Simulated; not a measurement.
# How long does CCSD(T) take for CH3BFNO?

CH3BFNO (SMILES C=NB(O)F) has 8 atoms, and is taken here as neutral and with spin multiplicity 1. A run at the CCSD(T)/def2-TZVPP level (197 basis functions) finished in 91 s, on 2 threads of an Arm Neoverse V1.

Neighbour distances include: B–F 1.33 Å, C–N 1.25 Å, B–O 1.36 Å, B–N 1.43 Å. Single points, run with an electronic-structure code. Each run used 2 threads of an Arm Neoverse V1.

| Method | Basis | Energy (hartree) | Correlation energy (hartree) | HOMO–LUMO gap (eV) | Dipole (D) | Wall time | Notes |
| --- | --- | --- | --- | --- | --- | --- | --- |
| BLYP-D4 | def2-TZVPP (197 functions) | −294.77695 | – | 3.98 | – | 2.0 s |  |
| revPBE-D4 | def2-TZVPP (197 functions) | −294.74190 | – | 3.98 | – | 2.0 s |  |
| B97M-V | def2-TZVPP (197 functions) | −294.76667 | – | 4.69 | – | 10 s |  |
| r²SCAN-D4 | def2-TZVPP (197 functions) | −294.67590 | – | 4.45 | 3.24 | 4.5 s | also forces |
| BHLYP-D4 | def2-TZVPP (197 functions) | −294.69154 | – | 9.15 | – | 2.7 s |  |
| HSE06-D4 | def2-TZVPP (197 functions) | −294.48997 | – | 5.73 | – | 3.0 s |  |
| PBE0-D4 | def2-TZVPP (197 functions) | −294.50399 | – | 6.52 | – | 2.7 s |  |
| PBE-QIDH | def2-TZVPP (197 functions) | −294.46014 | – | – | – | 5.5 s | 5 frozen orbitals |
| MP2 | def2-QZVPP (375 functions) | −294.32457 | −1.00709 | – | – | 18 s | 5 frozen orbitals |
| RPA@PBE | def2-TZVPP (197 functions) | −294.69370 | −1.44515 | – | – | 5.5 s | 5 frozen orbitals |
| CCSD(T) | def2-TZVPP (197 functions) | −294.28997 | −0.98598 | – | – | 91 s | 5 frozen orbitals |

With matching settings and hardware, PBE-QIDH/def2-TZVPP took about 2.8 times as long as BLYP-D4/def2-TZVPP, RPA@PBE/def2-TZVPP about 2.8 times and CCSD(T)/def2-TZVPP about 45 times. No ratio to BLYP-D4/def2-TZVPP is drawn for r²SCAN-D4/def2-TZVPP or MP2/def2-QZVPP, since the runs differ in settings.

The CCSD(T)/def2-TZVPP run was launched with `dft run in.yaml --threads 2 --pin off --events-out ev --progress --plain --max-ram 4352MiB`.

Each time is the wall time of a single run on a host shared with other jobs, which makes it rough. The times of the program are those of a development build of December 2026. Unless noted, its times include a search for a lower state from other starts. Results belong to these settings; their convergence is not shown here.
